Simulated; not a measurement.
C2H4ClSi: results and run times by method

C2H4ClSi has 8 atoms, and is taken here with a charge of +1 and with spin multiplicity 1. A run at the CCSD(T)/def2-TZVPP level (202 basis functions) took 61 s, on 2 threads of an Arm Neoverse V1. Every run below took under five minutes.

Neighbour distances include: Si–Cl 2.18 Å, C–Cl 1.91 Å, Si–C 1.80 Å, C–C 1.30 Å. Single points, run with an electronic-structure code. Settings: def2-TZVPP (202 functions). Each run used 2 threads of an Arm Neoverse V1.

Method     Energy (hartree)  Correlation energy (hartree)  HOMO–LUMO gap (eV)  Wall time  Notes
PBE-D4     −827.58782        –                             –                   2.3 s
r²SCAN-D4  −827.91945        –                             –                   5.5 s
B3LYP-D4   −828.07045        –                             –                   3.3 s
PBE0-D4    −827.65609        –                             6.97                3.8 s
ωB97M-V    −827.94105        –                             –                   11 s
CCSD(T)    −826.91077        −0.68075                      –                   61 s       12 frozen orbitals

On like hardware and at like settings, r²SCAN-D4 took about 2.4 times as long as PBE-D4, ωB97M-V about 4.5 times and CCSD(T) about 26 times.

The CCSD(T) run was launched with:
    dft run in.yaml --threads 2 --pin off --events-out ev --progress --plain --max-ram 4352MiB

Times are wall-clock times, each measured once on a shared host, where other jobs can slow it. The program was a development build of December 2026, and later builds may differ in speed. Unless noted, its times include a search for a lower state from other starts. Results belong to these settings; their convergence is not shown here.
